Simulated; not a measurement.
KYTe2 at 3 levels of theory: results, times and hardware

The system is a crystal of composition KYTe2. A run at the r²SCAN level (8 atoms, 6×6×2 k mesh) finished in 23 s, on 2 threads of an Arm Neoverse V2. Every run below took under five minutes.

Cell: 8 atoms, space group P4/nmm, edges of 4.602, 4.602 and 13.512 Å, angles of 90°, 35.77 Å³ per atom. Single points with forces, stress and bands on a path, computed with an electronic-structure code. Settings: a 6×6×2 k mesh; no spin polarisation. Each run used 2 threads of an Arm Neoverse V2.

Method  Basis        Gap (eV)  Pressure (GPa)  Largest force (eV/Å)  Wall time
PBE     PAW, 420 eV  0.07      0.3             0.086                 10 s
r²SCAN  PAW, 500 eV  0.27      0.0             0.003                 23 s

No ratio is drawn from the two times, since the runs differ in settings.

Starting cell: 8 atoms, space group P4/nmm, edges of 4.517, 4.517 and 13.328 Å, angles of 90°, 33.99 Å³ per atom. Relaxation of cell and atoms, computed with an electronic-structure code. Further output: fields on a grid. Settings: plane waves to 500 eV with PAW; a 6×6×2 k mesh; no spin polarisation. r²SCAN+rVV10 took 83 s on 4 threads of an Arm Neoverse V1. Result: relaxed volume 34.97 Å³/atom, gap 0.16 eV.

The r²SCAN run was launched with:
    dft run input.yaml --threads 2 --pin off --max-ram 3686MiB --backend cpu --events-out ev --progress --plain --runs-dir out

Each time is the wall time of a single run on a shared host, where other jobs can slow it. The program was a development build of December 2026, and later builds may differ in speed. Gaps are read on the k mesh, which can miss the band edges. The results hold for the settings shown, and need not be converged.
